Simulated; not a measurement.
# Timings for InSi2HF2: HF and r²SCAN

InSi2HF2 has 6 atoms, and is taken here as neutral and with spin multiplicity 1. A run at the r²SCAN-D4/def2-SVP level (95 basis functions) needed 1.8 s, on 1 thread of an Intel Xeon 6975P-C (Granite Rapids). Every run below took under ten seconds.

Neighbour distances: In–F 2.10 Å, Si–Si 2.21 Å, Si–F 1.71 Å, Si–H 1.48 Å. No bond of normal length joins Si2HF and InF, which come within 2.71 Å. Single points, computed with an electronic-structure code. Each one ran with 1 thread of an Intel Xeon 6975P-C (Granite Rapids).

| Method | Basis | Energy (hartree) | HOMO–LUMO gap (eV) | Wall time | Notes |
| --- | --- | --- | --- | --- | --- |
| r²SCAN-D4 | def2-SVP (95 functions) | −968.99276 | 0.87 | 1.8 s | no search from other starts; core potential |
| HF | STO-3G (56 functions) | −6450.52920 | – | 0.73 s |  |

No ratio is drawn from the two times, since the runs differ in settings.

The r²SCAN-D4/def2-SVP run was launched with `dft run input.yaml --threads 1 --pin off --max-ram 2610MiB --events-out events.jsonl --progress --plain --runs-dir runs`.

Each time is the wall time of a single run on a host shared with other jobs, which makes it rough. The program was a development build of December 2026, and later builds may differ in speed. Unless noted, its times include a search for a lower state from other starts. The results hold for the settings shown, and need not be converged.
